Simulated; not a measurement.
# What PBE and PBE0 cost for Sn5S5

Sn5S5 has 10 atoms, and is taken here with a charge of −1 and with spin multiplicity 2. A run at the PBE0-D4/def2-SVP level (220 basis functions) took 26 s, on 4 threads of an Arm Neoverse V2. Every run below took under a minute.

Neighbour distances: Sn–S 2.39 to 2.63 Å. Single points, computed with an electronic-structure code. Settings: def2-SVP (220 functions); unrestricted; no search from other starts; core potential. Each one ran with 4 threads of an Arm Neoverse V2.
- BLYP-D4 (started from an earlier run): 18 s; energy −3062.17153 hartree
- PBE-D4 (started from an earlier run): 32 s; energy −3061.56300 hartree
- PBE0-D4: 26 s; energy −3061.74458 hartree

No ratio to PBE-D4 is drawn for PBE0-D4, since the runs differ in settings. The highest filled level lies above zero in at least one run, where the extra charge is then held only by the finite basis.

The PBE0-D4 run was launched with `dft run in.yaml --threads 4 --pin off --events-out ev --progress --plain --max-ram 6963MiB`.

Each time is the wall time of a single run on a shared host, where other jobs can slow it. The program was a development build of December 2026, and later builds may differ in speed. Results belong to these settings; their convergence is not shown here.
